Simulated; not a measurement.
What r²SCAN and CCSD(T) cost for C4H3FN2Se

C4H3FN2Se (SMILES C=C(F)c1cn[se]n1) has 11 atoms, and is taken here as neutral and with spin multiplicity 1. A run at the CCSD(T)/def2-SVP level (145 basis functions) took 45 s, on 4 threads of an Arm Neoverse V1. Every run below took under a minute.

Neighbour distances include: N–Se 1.80 to 1.81 Å, C–F 1.35 Å, C–N 1.31 to 1.32 Å, C–C 1.34 to 1.47 Å. Single points, computed with an electronic-structure code. Each one ran with 4 threads of an Arm Neoverse V1.

Method   Basis                       Energy (hartree)  Correlation energy (hartree)  Wall time  Notes
MP2      def2-TZVPP (307 functions)  −2763.01846       −1.54739                      15 s       16 frozen orbitals
CCSD(T)  def2-SVP (145 functions)    −2762.07725       −1.33713                      45 s       16 frozen orbitals

No ratio is drawn from the two times, since the runs differ in settings.

Another geometry was used too. Neighbour distances include: N–Se 1.76 to 1.77 Å, C–F 1.35 Å, C–N 1.30 to 1.32 Å, C–C 1.33 to 1.45 Å. Single point, computed with an electronic-structure code. Settings: def2-SVP (145 functions); no search from other starts. r²SCAN-D4 took 2.1 s on 4 threads of an Arm Neoverse V1. Result: energy −2764.31873 hartree.

The CCSD(T)/def2-SVP run was launched with:
    dft run input.yaml --threads 4 --pin off --max-ram 7830MiB --events-out events.jsonl --progress --plain --runs-dir runs

Each time is the wall time of a single run on a host shared with other jobs, which makes it rough. The program was a development build of December 2026, and later builds may differ in speed. Unless noted, its times include a search for a lower state from other starts. The results hold for the settings shown, and need not be converged.
